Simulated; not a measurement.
# What PBE and MP2 cost for TiSi6

TiSi6 has 7 atoms, and is taken here with a charge of +1 and with spin multiplicity 2. A run at the MP2/def2-TZVP level (267 basis functions) finished in 30 s, on 4 threads of an Arm Neoverse V2, building on an earlier run.

Neighbour distances: Ti–Si 2.38 to 3.05 Å, Si–Si 2.31 to 2.65 Å. Single points, run with an electronic-structure code. Settings: unrestricted; no search from other starts. Hardware for each run: 4 threads of an Arm Neoverse V2.

| Method | Basis | Energy (hartree) | Correlation energy (hartree) | Wall time | Notes |
| --- | --- | --- | --- | --- | --- |
| PBE-D4 | def2-TZVP (267 functions) | −2585.13150 | – | 14 s | started from an earlier run; also forces |
| revPBE-D4 | def2-TZVP (267 functions) | −2585.78945 | – | 13 s | started from an earlier run |
| r²SCAN-D4 | def2-TZVP (267 functions) | −2585.99320 | – | 42 s | started from an earlier run |
| HF | STO-3G (72 functions) | −2553.08561 | – | 1.6 s |  |
| LC-ωPBE | def2-TZVP (267 functions) | −2585.30184 | – | 70 s | started from an earlier run |
| PBE0-D4 | def2-TZVP (267 functions) | −2585.25576 | – | 67 s | started from an earlier run |
| PBE-QIDH | def2-TZVP (267 functions) | −2584.54383 | – | 66 s | 35 frozen orbitals; started from an earlier run |
| MP2 | def2-TZVP (267 functions) | −2582.59186 | −0.91749 | 30 s | 35 frozen orbitals; started from an earlier run |

No ratio to PBE-D4/def2-TZVP is drawn for the higher levels, since the runs differ in settings. ⟨S²⟩ of the unrestricted determinant reaches 2.72, against 0.75 for a pure spin state.

The MP2/def2-TZVP run was launched with `dft run in.yaml --threads 4 --pin off --events-out ev --progress --plain --max-ram 4787MiB`.

Times are wall-clock times, each measured once on a shared host, where other jobs can slow it. The program was a development build of December 2026, and later builds may differ in speed. Results belong to these settings; their convergence is not shown here.
